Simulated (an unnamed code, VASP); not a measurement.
# Timings for Sn3Se2: r²SCAN

The system is a crystal of composition Sn3Se2. A run at the r²SCAN level (5 atoms, 12×12×12 k mesh) finished in 2.2 min in the unnamed code, on 1 thread of an Arm Neoverse V1.

Starting cell: 5 atoms, space group R-3m, edges of 9.623 Å, angles of 24.2°, 26.25 Å³ per atom. Relaxation of cell and atoms, computed with VASP 6.6.1. Settings: plane waves to 500 eV with PAW (Se, Sn_d); a 6×6×6 k mesh; no spin polarisation; PBE. Result: relaxed volume 27.57 Å³/atom, no gap.

Another cell: 5 atoms, space group R-3m, edges of 10.351 Å, angles of 22.1°, 27.52 Å³ per atom. Single point with forces and stress, computed with the unnamed code. Settings: plane waves to 500 eV with PAW; a 12×12×12 k mesh; no spin polarisation. r²SCAN took 2.2 min on 1 thread of an Arm Neoverse V1. Result: no gap, pressure −1.2 GPa, largest force 0.034 eV/Å.

The r²SCAN run was launched with `dft run input.yaml --threads 1 --pin off --max-ram 2560MiB --backend cpu --events-out ev --progress --plain --runs-dir out`.

Times are wall-clock times, each measured once on a shared host, where other jobs can slow it. The unnamed code was a development build of December 2026, and later builds may differ in speed. The results hold for the settings shown, and need not be converged.
